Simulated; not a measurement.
# The cost of calculations on C3H9BOS

C3H9BOS (SMILES COB(C)SC) has 15 atoms, and is taken here as neutral and with spin multiplicity 1. A run at the CCSD(T)/def2-SVP level (133 basis functions) finished in 18 s, on 4 threads of an Arm Neoverse V1.

Neighbour distances include: C–S 1.83 Å, B–S 1.83 Å, C–O 1.41 Å, B–O 1.36 Å. Single points, run with an electronic-structure code. Hardware for each run: 4 threads of an Arm Neoverse V1.

| Method | Basis | Energy (hartree) | Correlation energy (hartree) | Wall time | Notes |
| --- | --- | --- | --- | --- | --- |
| MP2 | def2-TZVPP (323 functions) | −617.14067 | −1.04197 | 6.3 s | 10 frozen orbitals |
| CCSD(T) | def2-SVP (133 functions) | −616.64119 | −0.92728 | 18 s | 10 frozen orbitals |

No ratio is drawn from the two times, since the runs differ in settings.

Another geometry was used too. Neighbour distances include: C–S 1.82 Å, B–S 1.83 Å, C–O 1.41 Å, B–O 1.33 Å. Single point, computed with an electronic-structure code. Settings: def2-SVP (133 functions); no search from other starts. r²SCAN-D4 took 1.6 s on 4 threads of an Arm Neoverse V1. Result: energy −617.63524 hartree.

The CCSD(T)/def2-SVP run was launched with `dft run input.yaml --threads 4 --pin off --max-ram 7830MiB --events-out events.jsonl --progress --plain --runs-dir runs`.

Each time is the wall time of a single run on a shared host, where other jobs can slow it. The program was a development build of December 2026, and later builds may differ in speed. Unless noted, its times include a search for a lower state from other starts. Results belong to these settings; their convergence is not shown here.
